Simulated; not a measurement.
C4H5FO2: results and run times by method

C4H5FO2 (SMILES O=CC1(F)COC1) has 12 atoms, and is taken here as neutral and with spin multiplicity 1. A run at the CCSD(T)/def2-SVP level (123 basis functions) needed 47 s, on 2 threads of an Intel Xeon at 2.5 GHz (Skylake/Cascade Lake).

Neighbour distances: C–F 1.38 Å, C–O 1.20 to 1.43 Å, C–C 1.52 to 1.54 Å, C–H 1.10 to 1.12 Å. Single points, computed with an electronic-structure code. Each run used 2 threads of an Intel Xeon at 2.5 GHz (Skylake/Cascade Lake).

Method   Basis                       Energy (hartree)  Correlation energy (hartree)  Wall time  Notes
MP2      def2-TZVPP (287 functions)  −405.00065        −1.35161                      26 s       7 frozen orbitals
CCSD(T)  def2-SVP (123 functions)    −404.31615        −1.14903                      47 s       7 frozen orbitals

No ratio is drawn from the two times, since the runs differ in settings.

Another geometry was used too. Neighbour distances: C–F 1.38 Å, C–O 1.20 to 1.43 Å, C–C 1.51 to 1.54 Å, C–H 1.09 to 1.10 Å. Single point, run with an electronic-structure code. Settings: def2-SVP (123 functions); no search from other starts. r²SCAN-D4 took 4.2 s on 2 threads of an Intel Xeon at 2.5 GHz (Skylake/Cascade Lake). Result: energy −405.14157 hartree, HOMO–LUMO gap 4.04 eV.

The CCSD(T)/def2-SVP run was launched with:
    dft run input.yaml --threads 2 --pin off --max-ram 5220MiB --events-out events.jsonl --progress --plain --runs-dir runs

Times are wall-clock times, each measured once on a shared host, where other jobs can slow it. The times of the program are those of a development build of December 2026. Unless noted, its times include a search for a lower state from other starts. The results hold for the settings shown, and need not be converged.
